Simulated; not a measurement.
# YAg3Cl6 at 2 levels of theory: results, times and hardware

The system is a crystal of composition YAg3Cl6. A relaxation of cell and atoms at the r²SCAN+rVV10 level (10 atoms, 4×4×6 k mesh) took 1.9 min, on 4 threads of an Arm Neoverse V2. Every run below took under five minutes.

Starting cell: 10 atoms, space group Cmmm, edges of 7.942, 7.942 and 4.265 Å, angles of 90°, 90° and 112.5°, 24.85 Å³ per atom. Relaxation of cell and atoms, run with an electronic-structure code. Further output: fields on a grid. Settings: plane waves to 500 eV with PAW; a 4×4×6 k mesh; no spin polarisation. r²SCAN+rVV10 took 1.9 min on 4 threads of an Arm Neoverse V2. Result: relaxed volume 25.49 Å³/atom, gap 1.92 eV.

Starting cell: 10 atoms, space group Cmmm, edges of 7.988, 7.988 and 4.181 Å, angles of 90°, 90° and 108.8°, 25.25 Å³ per atom. Relaxation of cell and atoms, run with an electronic-structure code. Settings: plane waves to 420 eV with PAW; a 4×4×6 k mesh; no spin polarisation. PBEsol took 35 s on 4 threads of an Arm Neoverse V2. Result: relaxed volume 24.85 Å³/atom, gap 1.40 eV.

The r²SCAN+rVV10 run was launched with `dft run input.yaml --threads 4 --pin off --max-ram 4608MiB --backend cpu --events-out ev --progress --plain --runs-dir out`.

Times are wall-clock times, each measured once on a host shared with other jobs, which makes it rough. The program was a development build of December 2026, and later builds may differ in speed. Gaps are read on the k mesh, which can miss the band edges. The results hold for the settings shown, and need not be converged.
